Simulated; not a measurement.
# How long does CCSD(T) take for C4H2FNO3?

C4H2FNO3 (SMILES N#CC1(F)COC(=O)O1) has 11 atoms, and is taken here as neutral and with spin multiplicity 1. A run at the CCSD(T)/def2-SVP level (136 basis functions) needed 86 s, on 2 threads of an Arm Neoverse V1. Every run below took under five minutes.

Neighbour distances include: C–F 1.36 Å, C–O 1.18 to 1.41 Å, C–N 1.15 Å, C–C 1.47 to 1.54 Å. Single points, run with an electronic-structure code. Each run used 2 threads of an Arm Neoverse V1.

| Method | Basis | Energy (hartree) | Correlation energy (hartree) | Wall time | Notes |
| --- | --- | --- | --- | --- | --- |
| MP2 | def2-TZVPP (307 functions) | −533.05160 | −1.72871 | 18 s | 9 frozen orbitals |
| CCSD(T) | def2-SVP (136 functions) | −532.13278 | −1.44895 | 86 s | 9 frozen orbitals |

No cost ratio is given, since the runs differ in settings.

Another geometry was used too. Neighbour distances include: C–F 1.38 Å, C–O 1.18 to 1.41 Å, C–N 1.14 Å, C–C 1.46 to 1.55 Å. Single point, run with an electronic-structure code. Settings: def2-SVP (136 functions); no search from other starts. r²SCAN-D4 took 4.2 s on 2 threads of an Arm Neoverse V1. Result: energy −533.20318 hartree, HOMO–LUMO gap 6.46 eV.

The CCSD(T)/def2-SVP run was launched with `dft run input.yaml --threads 2 --pin off --max-ram 5220MiB --events-out events.jsonl --progress --plain --runs-dir runs`.

Times are wall-clock times, each measured once on a host shared with other jobs, which makes it rough. The times of the program are those of a development build of December 2026. Unless noted, its times include a search for a lower state from other starts. The results hold for the settings shown, and need not be converged.
